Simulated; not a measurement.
# BSnSiH7 at 2 levels of theory: results, times and hardware

BSnSiH7 (SMILES B[SiH2][SnH3]) has 10 atoms, and is taken here as neutral and with spin multiplicity 1. A run at the r²SCAN-D4/def2-SVP level (93 basis functions) needed 0.81 s, on 2 threads of an Intel Xeon 6975P-C (Granite Rapids). Every run below took under ten seconds.

Neighbour distances include: Sn–Si 2.56 Å, B–Si 1.93 Å, Sn–H 1.68 to 1.69 Å, Si–H 1.47 Å. Single points, computed with an electronic-structure code. Each run used 2 threads of an Intel Xeon 6975P-C (Granite Rapids).

| Method | Basis | Energy (hartree) | HOMO–LUMO gap (eV) | Wall time | Notes |
| --- | --- | --- | --- | --- | --- |
| r²SCAN-D4 | def2-SVP (93 functions) | −532.69110 | 3.97 | 0.81 s | no search from other starts; core potential |
| HF | STO-3G (48 functions) | −6277.33945 | – | 0.28 s |  |

No cost ratio is given, since the runs differ in settings.

The r²SCAN-D4/def2-SVP run was launched with `dft run input.yaml --threads 2 --pin off --max-ram 4350MiB --events-out events.jsonl --progress --plain --runs-dir runs`.

Each time is the wall time of a single run on a shared host, where other jobs can slow it. The times of the program are those of a development build of December 2026. Unless noted, its times include a search for a lower state from other starts. Results belong to these settings; their convergence is not shown here.
